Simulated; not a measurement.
# Li32AsF31: results and run times by method

The system is a supercell of composition Li32AsF31 with a charge of −1 per cell. A run at the HSE06 level (64 atoms, 1×1×1 shifted k mesh) took 13 s, on one NVIDIA GB200 GPU and 8 threads of an Arm Neoverse V2. Every run below took under a minute.

Cell: 64 atoms, edges of 8.015 Å, angles of 90°, 8.05 Å³ per atom. Single point with forces, populations and analysis of states, run with an electronic-structure code. Settings: plane waves to 420 eV with PAW; a 1×1×1 shifted k mesh; spin-polarised; symmetry off. HSE06 took 13 s on one NVIDIA GB200 GPU and 8 threads of an Arm Neoverse V2. Result: gap 1.93 eV, largest force 0.078 eV/Å, net moment 1.00 μB.

Starting cell: 64 atoms, edges of 8.015 Å, angles of 90°, 8.05 Å³ per atom. Its atoms' positions may differ from those above. Relaxation of the atoms, computed with an electronic-structure code. Further output: populations. Settings: plane waves to 420 eV with PAW; a 1×1×1 shifted k mesh; spin-polarised; symmetry off. PBEsol took 6.3 s on one NVIDIA GB200 GPU and 8 threads of an Arm Neoverse V2. Result: gap 0.51 eV, net moment 1.00 μB.

The HSE06 run was launched with `dft run in.yaml --threads 8 --pin off --max-ram 118750MiB --runs-dir r --events-out ev --progress --plain --backend cuda --devices 0, --max-vram 170GiB`.

Each time is the wall time of a single run on a shared host, where other jobs can slow it. Other jobs may have used the GPU too. The times of the program are those of a development build of December 2026. With spin, its times can include a search for a lower state. Gaps lie between the cell's highest filled and lowest empty level on the k mesh. The 1×1×1 mesh is coarse, and a denser one would cost more. The results hold for the settings shown, and need not be converged.
